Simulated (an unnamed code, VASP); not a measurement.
# What PBE and HSE06 cost for TiSi24O48

The system is a supercell of composition TiSi24O48. A run at the HSE06 level (73 atoms, 1×1×1 k mesh) needed 67 s in the unnamed code, on 8 threads of an Arm Neoverse V2, building on an earlier run.

Cell: 73 atoms, edges of 10.042, 10.042 and 11.019 Å, angles of 90°, 90° and 120°, 13.18 Å³ per atom. Single points with forces, computed with the unnamed code. Settings: a 1×1×1 k mesh; no spin polarisation. Hardware for each run: 8 threads of an Arm Neoverse V2.
- PBE (plane waves to 420 eV with PAW (an earlier set); started from an earlier run): 2.4 s; gap 1.02 eV, largest force 0.014 eV/Å
- r²SCAN (plane waves to 500 eV with PAW (an earlier set)): 12 s; gap 1.40 eV, largest force 0.496 eV/Å
- HSE06 (plane waves to 420 eV with PAW (an earlier set); started from an earlier run; also populations and analysis of states): 67 s; gap 2.87 eV, largest force 0.667 eV/Å

No ratio to PBE is drawn for r²SCAN or HSE06, since the runs differ in settings. The gap is 1.85 eV wider with HSE06 than with PBE.

The cell is the same as above. Single points with forces and stress, run with VASP 6.6.1. Settings: a 1×1×1 k mesh; no spin polarisation.
- r²SCAN (plane waves to 580 eV with PAW (O, Si, Ti_sv); also fields on a grid): gap 1.39 eV, pressure −4.3 GPa, largest force 0.557 eV/Å
- HSE06 (plane waves to 520 eV with PAW (O, Si, Ti_sv); PRECFOCK = Fast): gap 2.87 eV, pressure −4.5 GPa, largest force 0.662 eV/Å

The forces show that the atoms are well away from equilibrium.

The HSE06 (unnamed code) run was launched with `dft run input.yaml --threads 8 --pin off --max-ram 19783MiB --backend cpu --events-out ev --progress --plain --runs-dir out`.

Times are wall-clock times, each measured once on a shared host, where other jobs can slow it. The unnamed code was a development build of December 2026, and later builds may differ in speed. Gaps lie between the cell's highest filled and lowest empty level on the k mesh. The 1×1×1 mesh is coarse, and a denser one would cost more. The results hold for the settings shown, and need not be converged.
